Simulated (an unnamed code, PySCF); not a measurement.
The cost of calculations on C4H10O2

C4H10O2 (SMILES CCC(O)CO) has 16 atoms, and is taken here as neutral and with spin multiplicity 1. A run at the CCSD(T)/def2-SVP level (134 basis functions) needed 37 s in the unnamed code, on 2 threads of an Intel Xeon Platinum 8488C (Sapphire Rapids).

Neighbour distances: C–O 1.40 to 1.43 Å, C–C 1.53 Å, O–H 0.97 Å, C–H 1.10 to 1.11 Å. Single points, computed with the unnamed code. Hardware for each run: 2 threads of an Intel Xeon Platinum 8488C (Sapphire Rapids).

Method   Basis                       Energy (hartree)  Correlation energy (hartree)  Wall time  Notes
MP2      def2-TZVPP (326 functions)  −308.31897        −1.18353                      17 s       6 frozen orbitals
CCSD(T)  def2-SVP (134 functions)    −307.81747        −1.03904                      37 s       6 frozen orbitals

No cost ratio is given, since the runs differ in settings.

Another geometry was used too. Neighbour distances: C–O 1.40 to 1.42 Å, C–C 1.53 Å, O–H 0.96 to 0.97 Å, C–H 1.09 to 1.10 Å. NMR calculation, run with PySCF 2.14.0 (with in-house routines). Settings: pcSseg-1 (152 functions); density fitting; PBE. Result: mean C shielding 133.2 ppm, mean H shielding 29.67 ppm, HOMO–LUMO gap 5.96 eV.

Another geometry was used too. Neighbour distances: C–O 1.40 to 1.42 Å, C–C 1.52 to 1.54 Å, O–H 0.97 Å, C–H 1.09 to 1.10 Å. Single point, computed with the unnamed code. Settings: def2-SVP (134 functions); no search from other starts. r²SCAN-D4 took 1.8 s on 2 threads of an Intel Xeon Platinum 8488C (Sapphire Rapids). Result: energy −308.47730 hartree, HOMO–LUMO gap 7.16 eV.

The CCSD(T)/def2-SVP run was launched with:
    dft run input.yaml --threads 2 --pin off --max-ram 5220MiB --events-out events.jsonl --progress --plain --runs-dir runs

Each time is the wall time of a single run on a host shared with other jobs, which makes it rough. The times of the unnamed code are those of a development build of December 2026. Unless noted, its times include a search for a lower state from other starts. Results belong to these settings; their convergence is not shown here.
